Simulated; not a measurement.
# The cost of calculations on MgSiNH4OF

MgSiNH4OF has 9 atoms, and is taken here as neutral and with spin multiplicity 1. A run at the r²SCAN-D4/def2-SVP level (98 basis functions) needed 2.0 s, on 2 threads of an Arm Neoverse V1. Every run below took under ten seconds.

Neighbour distances include: Mg–Si 2.71 Å, Si–O 1.62 Å, Mg–F 1.77 Å, Si–N 1.73 Å. Single points, computed with an electronic-structure code. Hardware for each run: 2 threads of an Arm Neoverse V1.
- r²SCAN-D4 (def2-SVP, 98 functions; no search from other starts): 2.0 s; energy −721.38444 hartree
- HF (STO-3G, 37 functions): 0.16 s; energy −710.67954 hartree

No cost ratio is given, since the runs differ in settings.

The r²SCAN-D4/def2-SVP run was launched with `dft run input.yaml --threads 2 --pin off --max-ram 4350MiB --events-out events.jsonl --progress --plain --runs-dir runs`.

Each time is the wall time of a single run on a host shared with other jobs, which makes it rough. The times of the program are those of a development build of December 2026. Unless noted, its times include a search for a lower state from other starts. The results hold for the settings shown, and need not be converged.
